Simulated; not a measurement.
InSi23H: results and run times by method

The system is a supercell of composition InSi23H. A run at the HSE06 level (25 atoms, 1×1×1 shifted k mesh) finished in 6.8 s, on one NVIDIA H100 GPU and 4 threads of an AMD EPYC 7R13 (Zen 3). Every run below took under a minute.

Cell: 25 atoms, edges of 7.683, 7.683 and 11.525 Å, angles of 60°, 19.24 Å³ per atom. Single points with forces, populations and analysis of states, computed with an electronic-structure code. Settings: a 1×1×1 shifted k mesh; no spin polarisation; symmetry off.

Method  Basis        Gap (eV)  Largest force (eV/Å)  Wall time  Hardware
r²SCAN  PAW, 500 eV  1.12      0.315                 10 s       4 threads, AMD EPYC 7R13 (Zen 3)
HSE06   PAW, 420 eV  –         0.218                 6.8 s      1 × NVIDIA H100 + 4 threads, AMD EPYC 7R13 (Zen 3)

No ratio is drawn from the two times, since the runs differ in hardware and settings. At one k point in this cell, the results of HSE06 may be off.

The HSE06 run was launched with:
    dft run in.yaml --threads 4 --pin off --max-ram 42750MiB --runs-dir r --events-out ev --progress --plain --backend cuda --devices 0, --max-vram 37GiB

Each time is the wall time of a single run on a shared host, where other jobs can slow it. Other jobs may have used the GPU too. The times of the program are those of a development build of December 2026. Gaps lie between the cell's highest filled and lowest empty level on the k mesh. The 1×1×1 mesh is coarse, and a denser one would cost more. Results belong to these settings; their convergence is not shown here.
